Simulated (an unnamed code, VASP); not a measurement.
# Mg64Si32O: results and run times by method

The system is a supercell of composition Mg64Si32O. A run at the r²SCAN level (97 atoms, 1×1×1 shifted k mesh) needed 13 s in the unnamed code, on one NVIDIA H100 GPU and 4 threads of an AMD EPYC 7R13 (Zen 3).

Cell: 97 atoms, edges of 12.649 Å, angles of 90°, 20.87 Å³ per atom. Single point with forces, populations, fields on a grid and analysis of states, computed with the unnamed code. Settings: plane waves to 500 eV with PAW; a 1×1×1 shifted k mesh; no spin polarisation; symmetry off. r²SCAN took 13 s on one NVIDIA H100 GPU and 4 threads of an AMD EPYC 7R13 (Zen 3). Result: gap 0.82 eV, largest force 0.137 eV/Å.

The cell is the same as above. Single point with forces and stress, computed with VASP 6.6.1. Settings: plane waves to 520 eV with PAW (Mg, O, Si); a 1×1×1 shifted k mesh; no spin polarisation; symmetry off. PBEsol result: pressure 0.1 GPa, largest force 0.070 eV/Å.

The r²SCAN run was launched with `dft run in.yaml --threads 4 --pin off --max-ram 38950MiB --runs-dir r --events-out ev --progress --plain --backend cuda --devices 0, --max-vram 37GiB`.

Each time is the wall time of a single run on a host shared with other jobs, which makes it rough. Other jobs may have used the GPU too. The times of the unnamed code are those of a development build of December 2026. Gaps lie between the cell's highest filled and lowest empty level on the k mesh. The results hold for the settings shown, and need not be converged.
